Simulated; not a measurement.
# C2H8AlF: results and run times by method

C2H8AlF has 12 atoms, and is taken here as neutral and with spin multiplicity 1. A geometry optimisation at the PBE0/6-31G* level (80 basis functions) took 85 s, on 1 thread of an Arm Neoverse V1. Every run below took under five minutes.

Neighbour distances at the start: Al–F 1.66 Å, Al–C 1.95 Å, Al–H 1.57 Å, C–H 1.09 to 1.11 Å. No bond of normal length joins CH4AlF and CH4, which come within 1.88 Å. Geometry optimisation, run with an electronic-structure code. Settings: 6-31G* (80 functions). PBE0 took 85 s on 1 thread of an Arm Neoverse V1. Result: energy −423.03396 hartree, dipole 1.95 D.

Neighbour distances at the start: Al–F 1.66 Å, Al–C 1.93 Å, Al–H 1.57 Å, C–H 1.10 to 1.11 Å. No bond of normal length joins CH4AlF and CH4, which come within 1.87 Å. Geometry optimisation, computed with an electronic-structure code. Settings: 6-31G* (80 functions). LDA took 32 s on 1 thread of an Arm Neoverse V2. Result: energy −420.84599 hartree, dipole 2.34 D.

The PBE0 run was launched with `dft run input.yaml --threads 1 --pin off --max-ram 2048MiB --backend cpu --events-out ev --progress --plain --runs-dir out`.

Times are wall-clock times, each measured once on a host shared with other jobs, which makes it rough. The times of the program are those of a development build of December 2026. Unless noted, its times include a search for a lower state from other starts. Results belong to these settings; their convergence is not shown here.
